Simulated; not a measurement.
# C2H4GaNaO at 4 levels of theory: results, times and hardware

C2H4GaNaO has 9 atoms, and is taken here as neutral and with spin multiplicity 1. A run at the CCSD(T)/def2-SVP level (109 basis functions) needed 7.2 s, on 2 threads of an AMD EPYC 9R45 (Zen 5).

Neighbour distances include: Na–Ga 2.74 Å, Ga–O 1.95 Å, Ga–C 2.01 Å, Na–O 2.11 Å. Single points, run with an electronic-structure code. Each run used 2 threads of an AMD EPYC 9R45 (Zen 5).

| Method | Basis | Energy (hartree) | Correlation energy (hartree) | HOMO–LUMO gap (eV) | Dipole (D) | Wall time | Notes |
| --- | --- | --- | --- | --- | --- | --- | --- |
| PBE0 | def2-TZVPD (239 functions) | −2240.53938 | – | 3.33 | 6.05 | 4.8 s | also forces |
| MP2 | def2-TZVPP (229 functions) | −2239.07690 | −0.96622 | – | – | 3.3 s | 13 frozen orbitals |
| CCSD(T) | def2-SVP (109 functions) | −2238.34236 | −0.71978 | – | – | 7.2 s | 13 frozen orbitals |

No ratio to PBE0/def2-TZVPD is drawn for MP2/def2-TZVPP or CCSD(T)/def2-SVP, since the runs differ in settings.

Another geometry was used too. Neighbour distances include: Na–Ga 2.66 Å, Ga–O 1.93 Å, Ga–C 2.12 Å, Na–O 2.00 Å. Single point, computed with an electronic-structure code. Settings: def2-SVP (109 functions); no search from other starts. r²SCAN-D4 took 1.2 s on 2 threads of an AMD EPYC 9R45 (Zen 5). Result: energy −2240.45756 hartree.

The CCSD(T)/def2-SVP run was launched with `dft run input.yaml --threads 2 --pin off --max-ram 4350MiB --events-out events.jsonl --progress --plain --runs-dir runs`.

Times are wall-clock times, each measured once on a host shared with other jobs, which makes it rough. The times of the program are those of a development build of December 2026. Unless noted, its times include a search for a lower state from other starts. Results belong to these settings; their convergence is not shown here.
